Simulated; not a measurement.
MoN2H4SO: results and run times by method

MoN2H4SO (SMILES [NH2][Mo]([NH2])(=[O])=[S]) has 9 atoms, and is taken here as neutral and with spin multiplicity 3, which need not be its ground state. A run at the CCSD(T)/def2-SVP level (111 basis functions) finished in 2.1 min, on 2 threads of an Arm Neoverse V1. Every run below took under five minutes.

Neighbour distances: Mo–S 2.31 Å, Mo–O 1.67 Å, Mo–N 1.93 to 1.97 Å, N–H 1.02 Å. Single points, run with an electronic-structure code. Settings: unrestricted; core potential. Each run used 2 threads of an Arm Neoverse V1.

Method   Basis                       Energy (hartree)  Correlation energy (hartree)  Wall time  Notes
MP2      def2-TZVPP (247 functions)  −652.67507        −1.38074                      40 s       8 frozen orbitals
CCSD(T)  def2-SVP (111 functions)    −651.97477        −1.08197                      2.1 min    8 frozen orbitals

No cost ratio is given, since the runs differ in settings.

Another geometry was used too. Neighbour distances: Mo–S 2.13 Å, Mo–O 1.67 Å, Mo–N 1.92 Å, N–H 1.02 Å. Single point, run with an electronic-structure code. Settings: def2-TZVPD (236 functions); unrestricted; core potential. PBE0 took 2.0 min on 2 threads of an Arm Neoverse V1. Result: energy −653.32392 hartree.

Another geometry was used too. Neighbour distances: Mo–S 2.36 Å, Mo–O 1.64 Å, Mo–N 1.90 to 1.92 Å, N–H 1.02 Å. Single point, computed with an electronic-structure code. Settings: def2-SVP (111 functions); unrestricted; no search from other starts; core potential. r²SCAN-D4 took 7.8 s on 2 threads of an Arm Neoverse V1. Result: energy −653.22720 hartree.

The CCSD(T)/def2-SVP run was launched with:
    dft run input.yaml --threads 2 --pin off --max-ram 5220MiB --events-out events.jsonl --progress --plain --runs-dir runs

Each time is the wall time of a single run on a host shared with other jobs, which makes it rough. The program was a development build of December 2026, and later builds may differ in speed. Unless noted, its times include a search for a lower state from other starts. The results hold for the settings shown, and need not be converged.
